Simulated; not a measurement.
C2H3Al at 3 levels of theory: results, times and hardware

C2H3Al (SMILES [CH]1[CH-][AlH]1) has 6 atoms, and is taken here with a charge of −1 and with spin multiplicity 2. A run at the CCSD(T)/def2-SVPD level (88 basis functions) needed 9.6 s, on 2 threads of an AMD EPYC 7R43 (Zen 3). Every run below took under ten seconds.

Neighbour distances: Al–C 1.96 Å, C–C 1.36 Å, Al–H 1.64 Å, C–H 1.11 Å. Single points, run with an electronic-structure code. Settings: unrestricted. Hardware for each run: 2 threads of an AMD EPYC 7R43 (Zen 3).

Method   Basis                        Energy (hartree)  Correlation energy (hartree)  Wall time  Notes
MP2      def2-TZVPPD (173 functions)  −319.74403        −0.40171                      5.7 s      7 frozen orbitals
CCSD(T)  def2-SVPD (88 functions)     −319.56408        −0.39006                      9.6 s      7 frozen orbitals

No cost ratio is given, since the runs differ in settings.

Another geometry was used too. Neighbour distances: Al–C 1.99 Å, C–C 1.37 Å, Al–H 1.77 Å, C–H 1.12 Å. Single point, run with an electronic-structure code. Settings: def2-SVPD (88 functions); unrestricted; no search from other starts. r²SCAN-D4 took 2.3 s on 2 threads of an AMD EPYC 7R43 (Zen 3). Result: energy −320.15939 hartree.

The highest filled level lies above zero in at least one run, where the extra charge is then held only by the finite basis.

The CCSD(T)/def2-SVPD run was launched with:
    dft run input.yaml --threads 2 --pin off --max-ram 4350MiB --events-out events.jsonl --progress --plain --runs-dir runs

Times are wall-clock times, each measured once on a host shared with other jobs, which makes it rough. The times of the program are those of a development build of December 2026. Unless noted, its times include a search for a lower state from other starts. The results hold for the settings shown, and need not be converged.
